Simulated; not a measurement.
# B10Bi: results and run times by method

B10Bi has 11 atoms, and is taken here with a charge of −1 and with spin multiplicity 1. A run at the RPA@PBE/def2-SVPD level (232 basis functions) finished in 16 s, on 4 threads of an Arm Neoverse V1, building on an earlier run. Every run below took under a minute.

Neighbour distances: B–Bi 2.26 Å, B–B 1.55 to 1.80 Å. Single points, computed with an electronic-structure code. Settings: no search from other starts; core potential; started from an earlier run. Each run used 4 threads of an Arm Neoverse V1.

| Method | Basis | Energy (hartree) | Correlation energy (hartree) | HOMO–LUMO gap (eV) | Wall time | Notes |
| --- | --- | --- | --- | --- | --- | --- |
| LDA | def2-TZVPD (426 functions) | −460.13539 | – | 0.80 | 7.0 s |  |
| PBE-D4 | def2-TZVPD (426 functions) | −462.78685 | – | 0.85 | 14 s | also forces |
| B97M-V | def2-TZVPD (426 functions) | −463.26121 | – | 1.18 | 39 s |  |
| r²SCAN-D4 | def2-TZVPD (426 functions) | −463.06749 | – | 1.01 | 19 s |  |
| PBE0-D4 | def2-TZVPD (426 functions) | −462.78657 | – | 2.29 | 32 s |  |
| r²SCANh-D4 | def2-TZVPD (426 functions) | −463.03237 | – | 1.55 | 31 s |  |
| MP2 | def2-SVPD (232 functions) | −460.98717 | −1.00631 | – | 9.0 s | 14 frozen orbitals |
| RPA@PBE | def2-SVPD (232 functions) | −461.47035 | −1.56493 | – | 16 s | 14 frozen orbitals |

No ratio to PBE-D4/def2-TZVPD is drawn for the higher levels, since the runs differ in settings.

The RPA@PBE/def2-SVPD run was launched with `dft run in.yaml --threads 4 --pin off --events-out ev --progress --plain --max-ram 4787MiB`.

Each time is the wall time of a single run on a host shared with other jobs, which makes it rough. The program was a development build of December 2026, and later builds may differ in speed. The results hold for the settings shown, and need not be converged.
